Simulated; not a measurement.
# C3H4OS: results and run times by method

C3H4OS (SMILES C=CSC=O) has 9 atoms, and is taken here as neutral and with spin multiplicity 3, which need not be its ground state. A run at the PBE-QIDH/cc-pVDZ level (94 basis functions) finished in 13 s, on 2 threads of an Arm Neoverse V1. Every run below took under a minute.

Neighbour distances: C–S 1.74 to 1.76 Å, C–O 1.20 Å, C–C 1.33 Å, C–H 1.08 to 1.10 Å. Single points, run with an electronic-structure code. Settings: unrestricted. Each run used 2 threads of an Arm Neoverse V1.

| Method | Basis | Energy (hartree) | Wall time | Notes |
| --- | --- | --- | --- | --- |
| B97M-V | 6-31++G** (118 functions) | −590.90014 | 37 s | scalar-relativistic |
| PBE-QIDH | cc-pVDZ (94 functions) | −589.43236 | 13 s | 9 frozen orbitals; also forces |

No ratio is drawn from the two times, since the runs differ in settings.

Another geometry was used too. Neighbour distances: C–S 1.67 to 1.69 Å, C–O 1.15 Å, C–C 1.27 Å, C–H 1.04 to 1.06 Å. The geometry need not be a minimum. Single point, computed with an electronic-structure code. Settings: def2-SVP (94 functions); unrestricted. PBE0 took 13 s on 2 threads of an Arm Neoverse V1. Result: energy −589.30129 hartree.

The PBE-QIDH/cc-pVDZ run was launched with `dft run in.yaml --threads 2 --pin off --events-out ev --progress --plain --max-ram 4352MiB`.

Times are wall-clock times, each measured once on a shared host, where other jobs can slow it. The times of the program are those of a development build of December 2026. Unless noted, its times include a search for a lower state from other starts. Results belong to these settings; their convergence is not shown here.
